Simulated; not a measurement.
# What PBE and CCSD(T) cost for Mg3S3

Mg3S3 has 6 atoms, and is taken here with a charge of +1 and with spin multiplicity 2. A run at the CCSD(T)/def2-SVP level (108 basis functions) needed 29 s, on 4 threads of an Arm Neoverse V2, building on an earlier run.

Neighbour distances: S–S 2.20 Å, Mg–S 2.30 to 2.61 Å, Mg–Mg 3.07 Å. Single points, computed with an electronic-structure code. Settings: unrestricted; no search from other starts. Each one ran with 4 threads of an Arm Neoverse V2.

| Method | Basis | Energy (hartree) | Correlation energy (hartree) | Wall time | Notes |
| --- | --- | --- | --- | --- | --- |
| PBE-D4 | def2-TZVP (207 functions) | −1793.93059 | – | 3.9 s | started from an earlier run |
| r²SCAN-D4 | def2-TZVP (207 functions) | −1794.64907 | – | 11 s | started from an earlier run |
| HF | 6-31G (78 functions) | −1791.21221 | – | 0.60 s |  |
| B3LYP-D4 | def2-TZVP (207 functions) | −1794.91579 | – | 8.0 s | started from an earlier run |
| LC-ωPBE | def2-TZVP (207 functions) | −1794.20498 | – | 6.0 s | started from an earlier run |
| PBE0-D4 | def2-TZVP (207 functions) | −1794.07731 | – | 9.0 s | started from an earlier run; also forces |
| MP2 | def2-TZVP (207 functions) | −1792.49809 | −1.05745 | 4.9 s | 18 frozen orbitals; started from an earlier run |
| RPA@PBE | def2-TZVP (207 functions) | −1793.06046 | −1.68643 | 7.0 s | 18 frozen orbitals; started from an earlier run |
| CCSD(T) | def2-SVP (108 functions) | −1791.32634 | −0.50967 | 29 s | 18 frozen orbitals; started from an earlier run |

No ratio to PBE-D4/def2-TZVP is drawn for the higher levels, because of different settings or a start from an earlier run.

The CCSD(T)/def2-SVP run was launched with `dft run in.yaml --threads 4 --pin off --events-out ev --progress --plain --max-ram 4787MiB`.

Times are wall-clock times, each measured once on a shared host, where other jobs can slow it. The program was a development build of December 2026, and later builds may differ in speed. Results belong to these settings; their convergence is not shown here.
